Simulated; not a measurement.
# How long does CCSD(T) take for C6H14GeO2?

C6H14GeO2 (SMILES CC(C)[O][Ge][O]C(C)C) has 23 atoms, and is taken here as neutral and with spin multiplicity 1. A run at the CCSD(T)/def2-TZVPP level (492 basis functions) took 74 s, on one NVIDIA H100 GPU and 4 threads of an AMD EPYC 7R13 (Zen 3). Every run below took under five minutes.

Neighbour distances: Ge–O 1.77 to 1.80 Å, C–O 1.42 Å, C–C 1.51 to 1.52 Å, C–H 1.09 to 1.10 Å. Single points, run with an electronic-structure code. Each one ran with one NVIDIA H100 GPU and 4 threads of an AMD EPYC 7R13 (Zen 3).

| Method | Basis | Energy (hartree) | Correlation energy (hartree) | HOMO–LUMO gap (eV) | Dipole (D) | Wall time | Notes |
| --- | --- | --- | --- | --- | --- | --- | --- |
| BLYP-D4 | def2-TZVPP (492 functions) | −2464.66949 | – | 3.92 | – | 3.1 s |  |
| revPBE-D4 | def2-TZVPP (492 functions) | −2464.50163 | – | 3.94 | – | 2.3 s |  |
| B97M-V | def2-TZVPP (492 functions) | −2464.30363 | – | 4.32 | – | 3.2 s |  |
| r²SCAN-D4 | def2-TZVPP (492 functions) | −2464.50339 | – | 4.24 | 1.47 | 3.2 s | also forces |
| HSE06-D4 | def2-TZVPP (492 functions) | −2464.00538 | – | 5.10 | – | 3.1 s |  |
| PBE0-D4 | def2-TZVPP (492 functions) | −2464.02766 | – | 5.87 | – | 2.7 s |  |
| r²SCANh-D4 | def2-TZVPP (492 functions) | −2464.47682 | – | 4.98 | – | 3.1 s |  |
| PBE-QIDH | def2-TZVPP (492 functions) | −2463.63152 | – | – | – | 3.7 s | 17 frozen orbitals |
| MP2 | def2-QZVPP (965 functions) | −2462.84463 | −2.12754 | – | – | 10 s | 17 frozen orbitals |
| RPA@PBE | def2-TZVPP (492 functions) | −2463.38226 | −2.84269 | – | – | 3.8 s | 17 frozen orbitals |
| CCSD(T) | def2-TZVPP (492 functions) | −2462.55341 | −1.89662 | – | – | 74 s | 17 frozen orbitals |

No ratio to BLYP-D4/def2-TZVPP is drawn for the higher levels, because of different settings or a GPU on a shared host.

The CCSD(T)/def2-TZVPP run was launched with `dft run in.yaml --threads 4 --pin off --events-out ev --progress --plain --max-ram 46080MiB --backend cuda --devices 0, --max-vram 37GiB`.

Times are wall-clock times, each measured once on a shared host, where other jobs can slow it. Other jobs may have used the GPU too. The times of the program are those of a development build of December 2026. Unless noted, its times include a search for a lower state from other starts. The results hold for the settings shown, and need not be converged.
